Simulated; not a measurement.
# What PBE and CCSD(T) cost for Mn2F4

Mn2F4 has 6 atoms, and is taken here as neutral and with spin multiplicity 11, which need not be its ground state. A run at the CCSD(T)/def2-SVP level (118 basis functions) took 1.8 min, on 4 threads of an Arm Neoverse V1, building on an earlier run. Every run below took under five minutes.

Neighbour distances: Mn–Mn 3.09 Å, Mn–F 1.79 to 2.00 Å. Single points, run with an electronic-structure code. Settings: unrestricted; no search from other starts. Each one ran with 4 threads of an Arm Neoverse V1.

| Method | Basis | Energy (hartree) | Correlation energy (hartree) | Wall time | Notes |
| --- | --- | --- | --- | --- | --- |
| PBE-D4 | def2-TZVP (214 functions) | −2700.98666 | – | 5.0 s | started from an earlier run |
| r²SCAN-D4 | def2-TZVP (214 functions) | −2701.65355 | – | 11 s | started from an earlier run |
| HF | 6-31G (90 functions) | −2697.44483 | – | 0.95 s | started from an earlier run |
| LC-ωPBE | def2-TZVP (214 functions) | −2701.24950 | – | 6.0 s | started from an earlier run |
| r²SCAN0-D4 | def2-TZVP (214 functions) | −2701.55348 | – | 15 s | started from an earlier run |
| ωB97M-V | def2-TZVP (214 functions) | −2701.60977 | – | 25 s | started from an earlier run |
| PBE0-DH | STO-3G (56 functions) | −2670.26869 | – | 2.4 s | 14 frozen orbitals; density fitting; also forces |
| MP2 | def2-TZVP (214 functions) | −2699.65226 | −1.73984 | 8.0 s | 14 frozen orbitals; started from an earlier run |
| RPA@PBE | def2-TZVP (214 functions) | −2700.34448 | −2.62751 | 12 s | 14 frozen orbitals; started from an earlier run |
| CCSD(T) | def2-SVP (118 functions) | −2698.36100 | −1.25397 | 1.8 min | 14 frozen orbitals; started from an earlier run |

No ratio to PBE-D4/def2-TZVP is drawn for the higher levels, because of different settings or a start from an earlier run.

The CCSD(T)/def2-SVP run was launched with `dft run in.yaml --threads 4 --pin off --events-out ev --progress --plain --max-ram 8704MiB`.

Times are wall-clock times, each measured once on a shared host, where other jobs can slow it. The program was a development build of December 2026, and later builds may differ in speed. The results hold for the settings shown, and need not be converged.
